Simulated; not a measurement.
# What PBE and r²SCAN cost for Sr2IrO4

The system is a periodic cell of composition Sr2IrO4. A run at the r²SCAN level (28 atoms, 10×10×10 k mesh) took 8.1 min, on 8 threads of an Arm Neoverse V2. Every run below took under ten minutes.

Cell: 28 atoms, space group I4_1/acd, edges of 13.645 Å, angles of 156.7°, 156.7° and 33.2°, 14.17 Å³ per atom. Single points with forces, stress, bands on a path, DOS and populations, computed with an electronic-structure code. Settings: a 10×10×10 k mesh; no spin polarisation. Each one ran with 8 threads of an Arm Neoverse V2.
- PBE (plane waves to 420 eV with PAW): 5.3 min; no gap, pressure 0.0 GPa, largest force 0.001 eV/Å
- r²SCAN (plane waves to 500 eV with PAW): 8.1 min; no gap, pressure −3.6 GPa, largest force 0.210 eV/Å

No cost ratio is given, since the runs differ in settings.

The r²SCAN run was launched with `dft run input.yaml --threads 8 --pin off --max-ram 22528MiB --backend cpu --events-out ev --progress --plain --runs-dir out`.

Times are wall-clock times, each measured once on a shared host, where other jobs can slow it. The times of the program are those of a development build of December 2026. The results hold for the settings shown, and need not be converged.
